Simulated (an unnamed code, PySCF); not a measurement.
# How long does r²SCAN take for C4H10GeS?

C4H10GeS (SMILES C1CS[CH2][GeH2][CH2]1) has 16 atoms, and is taken here as neutral and with spin multiplicity 1. A run at the r²SCAN-D4/def2-SVP level (156 basis functions) took 2.7 s in the unnamed code, on 4 threads of an Arm Neoverse V1.

Neighbour distances include: Ge–C 1.98 Å, C–S 1.82 to 1.83 Å, C–C 1.52 to 1.53 Å, Ge–H 1.50 to 1.51 Å. Single points, computed with the unnamed code. Hardware for each run: 4 threads of an Arm Neoverse V1.

| Method | Basis | Energy (hartree) | Wall time | Notes |
| --- | --- | --- | --- | --- |
| r²SCAN-D4 | def2-SVP (156 functions) | −2633.00407 | 2.7 s | no search from other starts |
| HF | STO-3G (57 functions) | −2600.43081 | 0.28 s |  |

No cost ratio is given, since the runs differ in settings.

Another geometry was used too. Neighbour distances include: Ge–C 1.97 to 1.99 Å, C–S 1.83 Å, C–C 1.52 to 1.53 Å, Ge–H 1.50 to 1.51 Å. Single point, computed with PySCF 2.14.0 (with in-house routines). Settings: pcSseg-1 (183 functions); density fitting; BP86. Result: energy −2633.69423 hartree, HOMO–LUMO gap 4.83 eV, dipole 1.88 D.

The r²SCAN-D4/def2-SVP run was launched with `dft run input.yaml --threads 4 --pin off --max-ram 7830MiB --events-out events.jsonl --progress --plain --runs-dir runs`.

Each time is the wall time of a single run on a host shared with other jobs, which makes it rough. The times of the unnamed code are those of a development build of December 2026. Unless noted, its times include a search for a lower state from other starts. Results belong to these settings; their convergence is not shown here.
